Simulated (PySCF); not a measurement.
# How long does CCSD take for CH7B2NO?

CH7B2NO (SMILES BCOBN) has 12 atoms, and is taken here as neutral and with spin multiplicity 1. A run at the CCSD/6-31G** level (105 basis functions) needed 36 s in PySCF, on 1 thread of an Intel Xeon at 2.7 GHz. Every run below took under a minute.

Neighbour distances include: C–O 1.42 Å, B–O 1.35 Å, B–N 1.40 Å, B–C 1.57 Å. Single points, computed with PySCF 2.14.0. Hardware for each run: 1 thread of an Intel Xeon at 2.7 GHz.
- SVWN5 (cc-pVDZ, 105 functions; also forces): 38 s; energy −220.07929 hartree, HOMO–LUMO gap 3.13 eV, dipole 2.30 D
- HF (def2-SVP, 105 functions; also forces): 11 s; energy −220.51483 hartree, HOMO–LUMO gap 13.28 eV, dipole 2.56 D
- B3LYP (6-31G*, 89 functions; Cartesian functions; also forces): 46 s; energy −222.04605 hartree, HOMO–LUMO gap 5.40 eV, dipole 2.36 D
- PBE0 (def2-SVP, 105 functions; also forces): 48 s; energy −221.60506 hartree, HOMO–LUMO gap 5.82 eV, dipole 2.45 D
- MP2 (STO-3G, 32 functions; 5 frozen orbitals; also forces): 2.9 s; energy −218.08634 hartree, correlation energy −0.20822 hartree
- CCSD (6-31G**, 105 functions; 5 frozen orbitals): 36 s; energy −221.39149 hartree, correlation energy −0.70313 hartree

On like hardware and at like settings, PBE0/def2-SVP took about 4.4 times as long as HF/def2-SVP. No ratio to HF/def2-SVP is drawn for B3LYP/6-31G*, MP2/STO-3G or CCSD/6-31G**, since the runs differ in settings.

The CCSD/6-31G** run was launched with `OMP_NUM_THREADS=1 python run.py`.

Times are wall-clock times, each measured once on a host shared with other jobs, which makes it rough. Results belong to these settings; their convergence is not shown here.
